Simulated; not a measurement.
# Timings for CH2AlCl2: PBE, CCSD(T) and more

CH2AlCl2 has 6 atoms, and is taken here with a charge of +1 and with spin multiplicity 1. A run at the CCSD(T)/def2-TZVPP level (185 basis functions) took 51 s, on 2 threads of an Arm Neoverse V1. Every run below took under a minute.

Neighbour distances include: Al–Cl 2.02 Å, C–Cl 1.71 Å, Al–C 1.81 Å, Cl–H 1.32 Å. Single points, computed with an electronic-structure code. Settings: def2-TZVPP (185 functions). Each one ran with 2 threads of an Arm Neoverse V1.
- PBE-D4: 2.4 s; energy −1201.29985 hartree
- r²SCAN-D4: 6.0 s; energy −1201.74435 hartree
- B3LYP-D4: 3.4 s; energy −1201.91274 hartree
- PBE0-D4: 3.5 s; energy −1201.39448 hartree, HOMO–LUMO gap 4.71 eV
- ωB97M-V: 12 s; energy −1201.77597 hartree
- CCSD(T) (16 frozen orbitals): 51 s; energy −1200.35135 hartree, correlation energy −0.67495 hartree

On like hardware and at like settings, r²SCAN-D4 took about 2.5 times as long as PBE-D4, ωB97M-V about 4.8 times and CCSD(T) about 21 times.

The CCSD(T) run was launched with `dft run in.yaml --threads 2 --pin off --events-out ev --progress --plain --max-ram 4352MiB`.

Times are wall-clock times, each measured once on a host shared with other jobs, which makes it rough. The times of the program are those of a development build of December 2026. Unless noted, its times include a search for a lower state from other starts. Results belong to these settings; their convergence is not shown here.
